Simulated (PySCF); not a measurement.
Timings for C8H12La: revPBE, CAM-B3LYP and more

C8H12La has 21 atoms, and is taken here with a charge of +1 and with spin multiplicity 1. A run at the CAM-B3LYP level (205 basis functions) finished in 25 s in PySCF, on 4 threads of an Arm Neoverse V2, building on an earlier run.

Neighbour distances: La–C 2.43 to 3.24 Å, C–C 1.41 Å, C–H 1.10 to 1.12 Å. Single points with forces, run with PySCF 2.14.0. Settings: La lcecp-1-SVP with ECP46, C def2-SVP, H def2-SVP (205 functions); density fitting; started from an earlier run. Hardware for each run: 4 threads of an Arm Neoverse V2.

Method     Energy (hartree)  HOMO–LUMO gap (eV)  Wall time
revPBE     −343.16821        2.12                16 s
M06-L      −343.16628        2.52                31 s
HF         −340.65657        9.30                8.6 s
CAM-B3LYP  −342.97122        6.08                25 s

No ratio to revPBE is drawn for M06-L or CAM-B3LYP, because of a start from an earlier run.

The CAM-B3LYP run was launched with:
    OMP_NUM_THREADS=4 python run.py

Times are wall-clock times, each measured once on a shared host, where other jobs can slow it. Results belong to these settings; their convergence is not shown here.
